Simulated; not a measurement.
# B31SnP32: results and run times by method

The system is a supercell of composition B31SnP32 with a charge of +1 per cell. A run at the HSE06 level (64 atoms, 1×1×1 shifted k mesh) took 66 s, on 8 threads of an Intel Xeon Platinum 8375C (Ice Lake). Every run below took under five minutes.

Cell: 64 atoms, edges of 9.040 Å, angles of 90°, 11.54 Å³ per atom. Single point with forces, populations, fields on a grid and analysis of states, computed with an electronic-structure code. Settings: plane waves to 420 eV with PAW; a 1×1×1 shifted k mesh; no spin polarisation; symmetry off. HSE06 took 66 s on 8 threads of an Intel Xeon Platinum 8375C (Ice Lake). Result: largest force 0.289 eV/Å.

At one k point in this cell, the results of HSE06 may be off.

Starting cell: 64 atoms, edges of 9.040 Å, angles of 90°, 11.54 Å³ per atom. Its atoms' positions may differ from those above. Relaxation of the atoms, run with an electronic-structure code. Further output: populations. Settings: plane waves to 420 eV with PAW; a 1×1×1 shifted k mesh; no spin polarisation; symmetry off. PBEsol took 21 s on 8 threads of an Intel Xeon Platinum 8375C (Ice Lake). Result: gap 1.71 eV.

The HSE06 run was launched with `dft run in.yaml --threads 8 --pin off --max-ram 17100MiB --runs-dir r --events-out ev --progress --plain`.

Times are wall-clock times, each measured once on a shared host, where other jobs can slow it. The times of the program are those of a development build of December 2026. Gaps lie between the cell's highest filled and lowest empty level on the k mesh. Results belong to these settings; their convergence is not shown here.
